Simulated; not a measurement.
The cost of calculations on CaSiPH5

CaSiPH5 has 8 atoms, and is taken here as neutral and with spin multiplicity 1. A run at the r²SCAN-D4/def2-SVP level (85 basis functions) needed 7.5 s, on 1 thread of an AMD EPYC (Zen 3). Every run below took under ten seconds.

Neighbour distances include: Ca–P 3.26 Å, Ca–Si 3.58 Å, Si–P 2.10 Å, Ca–H 1.78 to 1.79 Å. Single points, run with an electronic-structure code. Each one ran with 1 thread of an AMD EPYC (Zen 3).

Method     Basis                    Energy (hartree)  Wall time  Notes
r²SCAN-D4  def2-SVP (85 functions)  −1310.95137       7.5 s      no search from other starts
HF         STO-3G (36 functions)    −1295.19630       0.88 s

No cost ratio is given, since the runs differ in settings.

The r²SCAN-D4/def2-SVP run was launched with:
    dft run input.yaml --threads 1 --pin off --max-ram 2610MiB --events-out events.jsonl --progress --plain --runs-dir runs

Times are wall-clock times, each measured once on a shared host, where other jobs can slow it. The program was a development build of December 2026, and later builds may differ in speed. Unless noted, its times include a search for a lower state from other starts. The results hold for the settings shown, and need not be converged.
